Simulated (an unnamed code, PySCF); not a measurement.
The cost of calculations on C3H4BrF

C3H4BrF (SMILES FC1CC1Br) has 9 atoms, and is taken here as neutral and with spin multiplicity 1.

Neighbour distances: C–Br 1.92 Å, C–F 1.36 Å, C–C 1.50 Å, C–H 1.08 Å. Single points, run with the unnamed code. Hardware for each run: 2 threads of an Intel Xeon at 2.7 GHz.

Method     Basis                     Energy (hartree)  Wall time  Notes
r²SCAN-D4  def2-SVP (108 functions)  −2790.08184       2.5 s      no search from other starts
HF         STO-3G (42 functions)     −2757.20463       0.37 s

No ratio is drawn from the two times, since the runs differ in settings.

Neighbour distances: C–Br 1.92 Å, C–F 1.36 Å, C–C 1.50 Å, C–H 1.08 Å. Single point, computed with PySCF 2.14.0. Settings: ANO-RCC-VDZP (103 functions); sfX2C; MP2 (13 frozen orbitals). Result: energy −2820.72183 hartree, correlation energy −0.74375 hartree.

The MP2/ANO-RCC-VDZP run was launched with:
    OMP_NUM_THREADS=1 python job.py

Each time is the wall time of a single run on a shared host, where other jobs can slow it. The unnamed code was a development build of December 2026, and later builds may differ in speed. Unless noted, its times include a search for a lower state from other starts. The results hold for the settings shown, and need not be converged.
